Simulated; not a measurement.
# Timings for Si2ClF: r²SCAN, CCSD(T) and more

Si2ClF (SMILES F[Si](=[Si])Cl) has 4 atoms, and is taken here as neutral and with spin multiplicity 1. A run at the CCSD(T)/def2-TZVPP level (157 basis functions) took 22 s, on 1 thread of an Intel Xeon 6975P-C (Granite Rapids). Every run below took under a minute.

Neighbour distances: Si–Cl 2.32 Å, Si–Si 2.30 Å, Si–F 1.69 Å. Single points, computed with an electronic-structure code. Hardware for each run: 1 thread of an Intel Xeon 6975P-C (Granite Rapids).
- r²SCAN-D4 (def2-SVP, 68 functions; no search from other starts): 1.1 s; energy −1138.45890 hartree
- HF (STO-3G, 32 functions): 1.5 s; energy −1123.75067 hartree

No ratio is drawn from the two times, since the runs differ in settings.

Another geometry was used too. Neighbour distances: Si–Cl 2.05 Å, Si–Si 2.23 Å, Si–F 1.63 Å. Single point, run with an electronic-structure code. Settings: def2-TZVPP (157 functions). CCSD(T) (16 frozen orbitals) took 22 s on 1 thread of an Intel Xeon 6975P-C (Granite Rapids). Result: energy −1137.58041 hartree, correlation energy −0.69798 hartree.

Another geometry was used too. Neighbour distances: Si–Cl 2.05 Å, Si–Si 2.28 Å, Si–F 1.63 Å. Single point, computed with an electronic-structure code. Settings: def2-TZVPD (172 functions). PBE0 took 4.2 s on 1 thread of an Intel Xeon 6975P-C (Granite Rapids). Result: energy −1138.61979 hartree.

The CCSD(T)/def2-TZVPP run was launched with `dft run input.yaml --threads 1 --pin off --max-ram 2610MiB --events-out events.jsonl --progress --plain --runs-dir runs`.

Each time is the wall time of a single run on a host shared with other jobs, which makes it rough. The times of the program are those of a development build of December 2026. Unless noted, its times include a search for a lower state from other starts. Results belong to these settings; their convergence is not shown here.
